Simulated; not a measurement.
C10H14F6N2NiO4 at 7 levels of theory: results, times and hardware

C10H14F6N2NiO4 has 37 atoms, and is taken here as neutral and with spin multiplicity 1. A run at the RPA@PBE/def2-SVP level (409 basis functions) needed 14 s, on one NVIDIA H100 GPU and 2 threads of an AMD EPYC 7R13 (Zen 3), building on an earlier run.

Neighbour distances include: Ni–O 1.85 to 1.92 Å, Ni–N 1.92 Å, C–F 1.34 to 1.37 Å, C–O 1.25 to 1.30 Å. No bond of normal length joins C10H11F6NNiO4 and NH3, which come within 2.27 Å. Single points, computed with an electronic-structure code. Settings: no search from other starts; started from an earlier run. Hardware for each run: one NVIDIA H100 GPU and 2 threads of an AMD EPYC 7R13 (Zen 3).

Method     Basis                      Energy (hartree)  Correlation energy (hartree)  HOMO–LUMO gap (eV)  Wall time  Notes
LDA        def2-TZVP (811 functions)  −2895.06019       –                             0.63                6.5 s      density fitting
PBE-D4     def2-TZVP (811 functions)  −2906.33973       –                             0.72                5.5 s      density fitting
r²SCAN-D4  def2-TZVP (811 functions)  −2907.36236       –                             1.08                6.5 s      density fitting
HF         def2-TZVP (811 functions)  −2899.30333       –                             10.74               4.4 s      density fitting
PBE0-D4    def2-TZVP (811 functions)  −2906.31781       –                             4.08                6.0 s      density fitting
MP2        def2-SVP (409 functions)   −2901.35253       −3.89971                      –                   6.5 s      27 frozen orbitals
RPA@PBE    def2-SVP (409 functions)   −2903.08568       −6.01615                      –                   14 s       27 frozen orbitals

No ratio to PBE-D4/def2-TZVP is drawn for the higher levels, because of different settings or a start from an earlier run.

The RPA@PBE/def2-SVP run was launched with:
    dft run in.yaml --threads 2 --pin off --events-out ev --progress --plain --max-ram 22528MiB --backend cuda --devices 0, --max-vram 18GiB

Times are wall-clock times, each measured once on a shared host, where other jobs can slow it. Other jobs may have used the GPU too. The times of the program are those of a development build of December 2026. Results belong to these settings; their convergence is not shown here.
